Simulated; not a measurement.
Timings for CH5FSeSi: HF and r²SCAN

CH5FSeSi (SMILES C=[Se].F[SiH3]) has 9 atoms, and is taken here as neutral and with spin multiplicity 1. A run at the r²SCAN-D4/def2-SVP level (103 basis functions) needed 1.9 s, on 2 threads of an Arm Neoverse V1.

Neighbour distances: C–Se 1.74 Å, Si–F 1.61 Å, Si–H 1.45 Å, C–H 1.08 Å. No bond of normal length joins CH2Se and SiH3F, which come within 3.22 Å. Single points, computed with an electronic-structure code. Each run used 2 threads of an Arm Neoverse V1.

Method     Basis                     Energy (hartree)  Wall time  Notes
r²SCAN-D4  def2-SVP (103 functions)  −2831.39348       1.9 s      no search from other starts
HF         STO-3G (42 functions)     −2797.43749       0.23 s

No ratio is drawn from the two times, since the runs differ in settings.

The r²SCAN-D4/def2-SVP run was launched with:
    dft run input.yaml --threads 2 --pin off --max-ram 4350MiB --events-out events.jsonl --progress --plain --runs-dir runs

Each time is the wall time of a single run on a shared host, where other jobs can slow it. The program was a development build of December 2026, and later builds may differ in speed. Unless noted, its times include a search for a lower state from other starts. The results hold for the settings shown, and need not be converged.
